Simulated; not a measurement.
The cost of calculations on ZnO

The system is a periodic cell of composition ZnO. A run at the HSE06 level (72 atoms, 1×1×1 k mesh) finished in 1.9 min, on 8 threads of an Intel Xeon Platinum 8375C (Ice Lake). Every run below took under five minutes.

Cell: 72 atoms, space group P6_3mc, edges of 9.840, 9.840 and 10.588 Å, angles of 90°, 90° and 120°, 12.33 Å³ per atom. Single points with forces, computed with an electronic-structure code. Settings: a 1×1×1 k mesh; no spin polarisation.

Method  Basis                         Gap (eV)  Pressure (GPa)  Largest force (eV/Å)  Wall time  Hardware                                            Notes
PBE     PAW (an earlier set), 420 eV  0.71      –               0.017                 5.1 s      8 threads, Intel Xeon Platinum 8375C (Ice Lake)
r²SCAN  PAW (an earlier set), 500 eV  1.14      −5.7            0.013                 6.6 s      8 threads, Intel Xeon Platinum 8375C (Ice Lake)     also stress
HSE06   PAW (an earlier set), 420 eV  2.46      −4.1            0.003                 1.9 min    8 threads, Intel Xeon Platinum 8375C (Ice Lake)     also stress
HSE06   PAW (an earlier set), 420 eV  2.46      −4.1            0.003                 39 s       1 × NVIDIA H100 + 4 threads, AMD EPYC 7R13 (Zen 3)  also stress

No ratio to PBE is drawn for r²SCAN, HSE06 (CPU) or HSE06 (GPU), since the runs differ in hardware or settings. The gap is 1.75 eV wider with HSE06 (CPU) than with PBE.

The HSE06 (CPU) run was launched with:
    dft run input.yaml --threads 8 --pin off --max-ram 19783MiB --backend cpu --events-out ev --progress --plain --runs-dir out

Each time is the wall time of a single run on a shared host, where other jobs can slow it. Other jobs may have used the GPU too. The times of the program are those of a development build of December 2026. Gaps are read on the k mesh, which can miss the band edges. The 1×1×1 mesh is coarse, and a denser one would cost more. Results belong to these settings; their convergence is not shown here.
